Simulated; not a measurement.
# The cost of calculations on C3H6Al

C3H6Al (SMILES [CH2][C](=C)[AlH2]) has 10 atoms, and is taken here as neutral and with spin multiplicity 2. A run at the r²SCAN-D4/def2-SVP level (90 basis functions) finished in 2.6 s, on 2 threads of an Arm Neoverse V1. Every run below took under ten seconds.

Neighbour distances: Al–C 1.99 Å, C–C 1.38 Å, Al–H 1.55 Å, C–H 1.08 Å. Single points, computed with an electronic-structure code. Settings: unrestricted. Each run used 2 threads of an Arm Neoverse V1.
- r²SCAN-D4 (def2-SVP, 90 functions; no search from other starts): 2.6 s; energy −360.00483 hartree
- HF (STO-3G, 30 functions): 0.14 s; energy −354.65102 hartree

No ratio is drawn from the two times, since the runs differ in settings. ⟨S²⟩ of the unrestricted determinant reaches 1.06, against 0.75 for a pure spin state.

The r²SCAN-D4/def2-SVP run was launched with `dft run input.yaml --threads 2 --pin off --max-ram 4350MiB --events-out events.jsonl --progress --plain --runs-dir runs`.

Each time is the wall time of a single run on a shared host, where other jobs can slow it. The program was a development build of December 2026, and later builds may differ in speed. Unless noted, its times include a search for a lower state from other starts. The results hold for the settings shown, and need not be converged.
